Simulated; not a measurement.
# How long does r²SCAN take for PbC?

The system is a crystal of composition PbC. A relaxation of cell and atoms at the r²SCAN level (4 atoms, 12×12×8 k mesh) took 4.2 min, on 1 thread of an Intel Xeon Platinum 8259CL (Cascade Lake). Every run below took under five minutes.

Starting cell: 4 atoms, space group P6_3mc, edges of 3.804, 3.804 and 6.288 Å, angles of 90°, 90° and 120°, 19.70 Å³ per atom. Relaxation of cell and atoms, run with an electronic-structure code. Settings: plane waves to 500 eV with PAW; a 12×12×8 k mesh; no spin polarisation. r²SCAN took 4.2 min on 1 thread of an Intel Xeon Platinum 8259CL (Cascade Lake). Result: relaxed volume 18.56 Å³/atom, no gap.

Starting cell: 4 atoms, space group P6_3mc, edges of 3.773, 3.773 and 6.182 Å, angles of 90°, 90° and 120°, 19.06 Å³ per atom. Relaxation of cell and atoms, computed with an electronic-structure code. Settings: plane waves to 420 eV with PAW; a 12×12×8 k mesh; no spin polarisation. PBE took 25 s on 2 threads of an Intel Xeon Platinum 8488C (Sapphire Rapids). Result: relaxed volume 19.08 Å³/atom, no gap.

The r²SCAN run was launched with `dft run input.yaml --threads 1 --pin off --max-ram 2560MiB --backend cpu --events-out ev --progress --plain --runs-dir out`.

Each time is the wall time of a single run on a host shared with other jobs, which makes it rough. The program was a development build of December 2026, and later builds may differ in speed. Results belong to these settings; their convergence is not shown here.
